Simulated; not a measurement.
# How long does r²SCAN take for C2H10InNO?

C2H10InNO (SMILES CC[O][InH2-][NH3+]) has 15 atoms, and is taken here as neutral and with spin multiplicity 1. A run at the r²SCAN-D4/def2-SVP level (132 basis functions) finished in 3.6 s, on 2 threads of an Arm Neoverse V1. Every run below took under ten seconds.

Neighbour distances include: In–O 2.03 Å, In–N 2.34 Å, C–O 1.40 Å, C–C 1.52 Å. Single points, run with an electronic-structure code. Each run used 2 threads of an Arm Neoverse V1.

| Method | Basis | Energy (hartree) | HOMO–LUMO gap (eV) | Wall time | Notes |
| --- | --- | --- | --- | --- | --- |
| r²SCAN-D4 | def2-SVP (132 functions) | −402.12637 | 4.88 | 3.6 s | no search from other starts; core potential |
| HF | STO-3G (57 functions) | −5891.11700 | – | 0.62 s |  |

No cost ratio is given, since the runs differ in settings.

The r²SCAN-D4/def2-SVP run was launched with `dft run input.yaml --threads 2 --pin off --max-ram 6090MiB --events-out events.jsonl --progress --plain --runs-dir runs`.

Each time is the wall time of a single run on a shared host, where other jobs can slow it. The times of the program are those of a development build of December 2026. Unless noted, its times include a search for a lower state from other starts. Results belong to these settings; their convergence is not shown here.
